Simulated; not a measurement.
# Timings for MgLa5: PBE and r²SCAN

The system is a crystal of composition MgLa5. A run at the r²SCAN level (6 atoms, 6×6×6 k mesh) took 75 s, on 2 threads of an Arm Neoverse N1. Every run below took under five minutes.

Cell: 6 atoms, space group P-62m, edges of 6.431, 6.431 and 5.826 Å, angles of 90°, 90° and 120°, 34.78 Å³ per atom. Single points with forces, stress, Bader charges and fields on a grid, computed with an electronic-structure code. Settings: plane waves to 500 eV with PAW; a 6×6×6 k mesh; no spin polarisation. Hardware for each run: 2 threads of an Arm Neoverse N1.
- PBE: 57 s; no gap, pressure 0.0 GPa, largest force 0.105 eV/Å
- r²SCAN: 75 s; no gap, pressure 0.1 GPa, largest force 0.016 eV/Å

No cost ratio is given, since the runs differ in settings.

The r²SCAN run was launched with `dft run input.yaml --threads 2 --pin off --max-ram 4096MiB --backend cpu --events-out ev --progress --plain --runs-dir out`.

Each time is the wall time of a single run on a shared host, where other jobs can slow it. The program was a development build of December 2026, and later builds may differ in speed. The results hold for the settings shown, and need not be converged.
